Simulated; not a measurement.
# Timings for SnH3Cl: PBE, full CI and more

SnH3Cl has 5 atoms, and is taken here with a charge of +1 and with spin multiplicity 2. A run at the full CI/STO-3G level (39 basis functions) needed 2.3 min, on 1 thread of an Arm Neoverse V1. Every run below took under five minutes.

Neighbour distances: Sn–Cl 2.28 Å, Sn–H 1.67 Å. Single points, run with an electronic-structure code. Settings: STO-3G (39 functions); unrestricted. Each one ran with 1 thread of an Arm Neoverse V1.

| Method | Energy (hartree) | Correlation energy (hartree) | Wall time | Notes |
| --- | --- | --- | --- | --- |
| PBE | −6421.21686 | – | 14 s |  |
| revPBE | −6421.60956 | – | 13 s |  |
| r²SCAN | −6422.21437 | – | 66 s |  |
| HF | −6419.36821 | – | 3.6 s |  |
| B3LYP | −6422.02915 | – | 29 s |  |
| HSE06 | −6421.62884 | – | 35 s |  |
| PBE0 | −6421.61508 | – | 29 s |  |
| B2PLYP | −6421.38685 | – | 45 s | 23 frozen orbitals |
| MP2 | −6419.40701 | −0.03880 | 8.7 s | 23 frozen orbitals |
| CCSD(T) | −6419.43098 | −0.06276 | 9.0 s | 23 frozen orbitals |
| CCSDT | −6419.43161 | −0.06340 | 11 s | 23 frozen orbitals |
| CCSDT(Q) | −6419.43165 | −0.06343 | 12 s | 23 frozen orbitals |
| full CI | −6419.43166 | – | 2.3 min | 23 frozen orbitals |

No ratio to PBE is drawn for the higher levels, because of different settings or searches for a lower state. CCSDT(Q) lies 0.67 millihartree below CCSD(T).

The full CI run was launched with `dft run molecule.yaml --threads 1 --pin off --max-ram 2610MiB --events-out events.jsonl --progress --plain --runs-dir runs`.

Each time is the wall time of a single run on a shared host, where other jobs can slow it. The program was a development build of December 2026, and later builds may differ in speed. Unless noted, its times include a search for a lower state from other starts. The results hold for the settings shown, and need not be converged.
